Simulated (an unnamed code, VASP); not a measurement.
# How long does HSE06 take for Si13C3?

The system is a periodic cell of composition Si13C3. A run at the HSE06 level (64 atoms, 1×1×1 k mesh) needed 2.9 min in VASP, on one NVIDIA H100 GPU and 1 MPI rank on an AMD EPYC 7R13 (Zen 3).

Cell: 64 atoms, space group P1, edges of 10.043 Å, angles of 90°, 15.83 Å³ per atom. Single point with forces and stress, run with VASP 6.6.1. Settings: plane waves to 520 eV with PAW (C, Si); a 1×1×1 k mesh; no spin polarisation. HSE06 (PRECFOCK = Fast) took 2.9 min on one NVIDIA H100 GPU and 1 MPI rank on an AMD EPYC 7R13 (Zen 3). Result: pressure 0.3 GPa, largest force 0.791 eV/Å.

The forces show that the atoms are well away from equilibrium. The time of HSE06 includes a first step with PBE, which took 43 s. A busy host probably lengthened the run of HSE06.

Starting cell: 64 atoms, space group P1, edges of 10.152 Å, angles of 90°, 16.35 Å³ per atom. Relaxation of the atoms and part of the cell, computed with the unnamed code. Further output: populations. Settings: plane waves to 420 eV with PAW; a 1×1×1 shifted k mesh; no spin polarisation; symmetry off; PBEsol. Result: relaxed volume 15.83 Å³/atom, gap 0.17 eV.

Each step of the HSE06 run was launched with `mpirun -np 1 vasp_gam > vasp.out`.

Each time is the wall time of a single run on a host shared with other jobs, which makes it rough. Other jobs may have used the GPU too. The unnamed code was a development build of December 2026. Gaps are read on the k mesh, which can miss the band edges. The results hold for the settings shown, and need not be converged.
